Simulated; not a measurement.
# LiBe31S32: results and run times by method

The system is a supercell of composition LiBe31S32 with a charge of −1 per cell. A run at the HSE06 level (64 atoms, 1×1×1 shifted k mesh) finished in 7.7 s, on one NVIDIA GB200 GPU and 8 threads of an Arm Neoverse V2. Every run below took under ten seconds.

Cell: 64 atoms, edges of 9.676 Å, angles of 90°, 14.15 Å³ per atom. Single point with forces, populations and analysis of states, computed with an electronic-structure code. Settings: plane waves to 420 eV with PAW; a 1×1×1 shifted k mesh; no spin polarisation; symmetry off. HSE06 took 7.7 s on one NVIDIA GB200 GPU and 8 threads of an Arm Neoverse V2. Result: largest force 0.031 eV/Å.

At one k point in this cell, the results of HSE06 may be off.

Starting cell: 64 atoms, edges of 9.676 Å, angles of 90°, 14.15 Å³ per atom. Its atoms' positions may differ from those above. Relaxation of the atoms, run with an electronic-structure code. Further output: populations. Settings: plane waves to 420 eV with PAW; a 1×1×1 shifted k mesh; no spin polarisation; symmetry off. PBEsol took 2.5 s on one NVIDIA GB200 GPU and 8 threads of an Arm Neoverse V2. Result: gap 3.62 eV.

The HSE06 run was launched with `dft run in.yaml --threads 8 --pin off --max-ram 118750MiB --runs-dir r --events-out ev --progress --plain --backend cuda --devices 0, --max-vram 170GiB`.

Each time is the wall time of a single run on a shared host, where other jobs can slow it. Other jobs may have used the GPU too. The program was a development build of December 2026, and later builds may differ in speed. Gaps lie between the cell's highest filled and lowest empty level on the k mesh. The results hold for the settings shown, and need not be converged.
